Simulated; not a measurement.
# InSi2NH8O2: results and run times by method

InSi2NH8O2 has 14 atoms, and is taken here as neutral and with spin multiplicity 1. A run at the CCSD(T)/def2-SVP level (144 basis functions) finished in 55 s, on 2 threads of an Arm Neoverse V2. Every run below took under a minute.

Neighbour distances include: In–O 2.14 Å, In–N 2.59 Å, Si–O 1.63 to 1.68 Å, Si–H 1.49 to 1.50 Å. Single points, computed with an electronic-structure code. Settings: core potential. Each one ran with 2 threads of an Arm Neoverse V2.
- PBE0 (def2-SVPD, 210 functions; also forces): 12 s; energy −978.51050 hartree, HOMO–LUMO gap 5.36 eV, dipole 4.17 D
- MP2 (def2-TZVPP, 339 functions; 17 frozen orbitals): 23 s; energy −977.46701 hartree, correlation energy −1.23430 hartree
- CCSD(T) (def2-SVP, 144 functions; 17 frozen orbitals): 55 s; energy −976.66323 hartree, correlation energy −0.91191 hartree

No ratio to PBE0/def2-SVPD is drawn for MP2/def2-TZVPP or CCSD(T)/def2-SVP, since the runs differ in settings.

The CCSD(T)/def2-SVP run was launched with `dft run input.yaml --threads 2 --pin off --max-ram 6090MiB --events-out events.jsonl --progress --plain --runs-dir runs`.

Times are wall-clock times, each measured once on a host shared with other jobs, which makes it rough. The times of the program are those of a development build of December 2026. Unless noted, its times include a search for a lower state from other starts. The results hold for the settings shown, and need not be converged.
